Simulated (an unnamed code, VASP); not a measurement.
# The cost of calculations on SiP4Te2

The system is a crystal of composition SiP4Te2. A relaxation of cell and atoms at the r²SCAN+rVV10 level (7 atoms, 6×6×4 k mesh) needed 3.4 min in the unnamed code, on 4 threads of an Arm Neoverse V1.

Starting cell: 7 atoms, space group C2/m, edges of 7.010, 7.010 and 5.933 Å, angles of 107.7°, 107.7° and 30.2°, 19.91 Å³ per atom. Relaxation of cell and atoms, computed with the unnamed code. Settings: plane waves to 500 eV with PAW; a 6×6×4 k mesh; no spin polarisation. r²SCAN+rVV10 took 3.4 min on 4 threads of an Arm Neoverse V1. Result: relaxed volume 21.69 Å³/atom, no gap.

The cell is the same as at the start above. Single point with forces, stress and fields on a grid, computed with VASP 6.6.1. Settings: plane waves to 500 eV with PAW (P, Si, Te); a 6×6×4 k mesh; no spin polarisation; PBEsol. Result: no gap, pressure 0.1 GPa, largest force 0.025 eV/Å.

The r²SCAN+rVV10 run was launched with `dft run input.yaml --threads 4 --pin off --max-ram 4608MiB --backend cpu --events-out ev --progress --plain --runs-dir out`.

Each time is the wall time of a single run on a host shared with other jobs, which makes it rough. The times of the unnamed code are those of a development build of December 2026. The results hold for the settings shown, and need not be converged.
